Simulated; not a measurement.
# What PBE and PBE0 cost for Sn14H18Cl2

Sn14H18Cl2 has 34 atoms, and is taken here with a charge of −1 and with spin multiplicity 2. A run at the PBE0-D4/def2-SVP level (490 basis functions) took 9.0 s, on one NVIDIA H100 GPU and 2 threads of an AMD EPYC 7R13 (Zen 3).

Neighbour distances: Sn–Sn 2.80 to 2.81 Å, Sn–Cl 2.40 Å, Sn–H 1.72 to 1.73 Å. Single points, computed with an electronic-structure code. Settings: def2-SVP (490 functions); unrestricted; no search from other starts; density fitting; core potential. Each run used one NVIDIA H100 GPU and 2 threads of an AMD EPYC 7R13 (Zen 3).
- PBE-D4 (started from an earlier run): 6.5 s; energy −3931.15830 hartree
- PBE0-D4: 9.0 s; energy −3931.39295 hartree
- r²SCAN0-D4 (started from an earlier run): 14 s; energy −3932.25191 hartree

No ratio to PBE-D4 is drawn for PBE0-D4 or r²SCAN0-D4, because of different settings or a start from an earlier run.

The starting geometry is the same as above. Geometry optimisation, run with an electronic-structure code. Settings: def2-SVP (490 functions); unrestricted; no search from other starts; density fitting; core potential. r²SCAN-D4 took 3.7 min on one NVIDIA H100 GPU and 2 threads of an AMD EPYC 7R13 (Zen 3). Result: energy −3932.65375 hartree.

The PBE0-D4 run was launched with `dft run in.yaml --threads 2 --pin off --events-out ev --progress --plain --max-ram 32768MiB --backend cuda --devices 0, --max-vram 18GiB`.

Times are wall-clock times, each measured once on a host shared with other jobs, which makes it rough. Other jobs may have used the GPU too. The times of the program are those of a development build of December 2026. Results belong to these settings; their convergence is not shown here.
